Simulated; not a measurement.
# GeSi2NH3: results and run times by method

GeSi2NH3 (SMILES [SiH2]=[Si-][N+]#[GeH]) has 7 atoms, and is taken here as neutral and with spin multiplicity 1. A run at the r²SCAN-D4/def2-SVP level (97 basis functions) needed 6.0 s, on 1 thread of an Arm Neoverse N1. Every run below took under ten seconds.

Neighbour distances include: Ge–N 1.81 Å, Si–Si 2.24 Å, Si–N 1.61 Å, Ge–H 1.69 Å. Single points, run with an electronic-structure code. Each one ran with 1 thread of an Arm Neoverse N1.
- r²SCAN-D4 (def2-SVP, 97 functions; no search from other starts): 6.0 s; energy −2711.87703 hartree, HOMO–LUMO gap 2.18 eV
- HF (STO-3G, 44 functions): 0.67 s; energy −2678.27033 hartree

No ratio is drawn from the two times, since the runs differ in settings.

The r²SCAN-D4/def2-SVP run was launched with `dft run input.yaml --threads 1 --pin off --max-ram 2610MiB --events-out events.jsonl --progress --plain --runs-dir runs`.

Times are wall-clock times, each measured once on a host shared with other jobs, which makes it rough. The times of the program are those of a development build of December 2026. Unless noted, its times include a search for a lower state from other starts. Results belong to these settings; their convergence is not shown here.
